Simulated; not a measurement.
# What r²SCAN and HSE06 cost for LiMg31O32

The system is a supercell of composition LiMg31O32 with a charge of −2 per cell. A run at the HSE06 level (64 atoms, 1×1×1 shifted k mesh) took 28 s, on one NVIDIA GB300 GPU and 32 threads of an Arm Neoverse V2.

Cell: 64 atoms, edges of 8.429 Å, angles of 90°, 9.36 Å³ per atom. Single points with forces, populations and analysis of states, run with an electronic-structure code. Settings: a 1×1×1 shifted k mesh; spin-polarised; symmetry off. Each one ran with one NVIDIA GB300 GPU and 32 threads of an Arm Neoverse V2.
- r²SCAN (plane waves to 500 eV with PAW): 5.0 s; gap 0.07 eV, largest force 0.043 eV/Å, net moment 0.95 μB
- HSE06 (plane waves to 420 eV with PAW): 28 s; gap 0.40 eV, largest force 0.054 eV/Å, net moment 1.00 μB

No ratio is drawn from the two times, since the runs differ in settings. At one k point in this cell, the results of HSE06 may be off.

Starting cell: 64 atoms, edges of 8.429 Å, angles of 90°, 9.36 Å³ per atom. Its atoms' positions may differ from those above. Relaxation of the atoms, computed with an electronic-structure code. Further output: populations and analysis of states. Settings: plane waves to 420 eV with PAW; a 1×1×1 shifted k mesh; spin-polarised; symmetry off. HSE06 took 33 s on one NVIDIA GB300 GPU and 32 threads of an Arm Neoverse V2. Result: gap 0.40 eV, net moment 1.00 μB.

At one k point in this cell, the results of HSE06 may be off.

The HSE06 (single point) run was launched with `dft run in.yaml --threads 32 --pin off --max-ram 171000MiB --runs-dir r --events-out ev --progress --plain --backend cuda --devices 0,`.

Times are wall-clock times, each measured once on a shared host, where other jobs can slow it. Other jobs may have used the GPU too. The times of the program are those of a development build of December 2026. With spin, its times can include a search for a lower state. Gaps lie between the cell's highest filled and lowest empty level on the k mesh. The 1×1×1 mesh is coarse, and a denser one would cost more. Results belong to these settings; their convergence is not shown here.
